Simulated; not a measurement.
# Timings for CH2OSe: PBE, CCSD(T) and more

CH2OSe has 5 atoms, and is taken here as neutral and with spin multiplicity 1. A run at the CCSD(T)/def2-TZVPP level (138 basis functions) needed 28 s, on 2 threads of an Arm Neoverse V2. Every run below took under a minute.

Neighbour distances: Se–O 1.87 Å, C–Se 1.73 Å, Se–H 1.49 Å, O–H 0.97 Å. Single points, run with an electronic-structure code. Settings: def2-TZVPP (138 functions). Each run used 2 threads of an Arm Neoverse V2.

| Method | Energy (hartree) | Correlation energy (hartree) | HOMO–LUMO gap (eV) | Wall time | Notes |
| --- | --- | --- | --- | --- | --- |
| PBE-D4 | −2515.42817 | – | – | 1.1 s |  |
| r²SCAN-D4 | −2515.83262 | – | – | 2.8 s |  |
| B3LYP-D4 | −2515.94305 | – | – | 1.6 s |  |
| PBE0-D4 | −2515.48672 | – | 3.23 | 1.4 s |  |
| ωB97M-V | −2515.72082 | – | – | 6.5 s |  |
| CCSD(T) | −2514.25759 | −0.72760 | – | 28 s | 11 frozen orbitals |

At the same numerical settings on the same kind of machine, r²SCAN-D4 took about 2.6 times as long as PBE-D4, ωB97M-V about 5.9 times and CCSD(T) about 25 times.

The CCSD(T) run was launched with `dft run in.yaml --threads 2 --pin off --events-out ev --progress --plain --max-ram 4352MiB`.

Times are wall-clock times, each measured once on a host shared with other jobs, which makes it rough. The program was a development build of December 2026, and later builds may differ in speed. Unless noted, its times include a search for a lower state from other starts. Results belong to these settings; their convergence is not shown here.
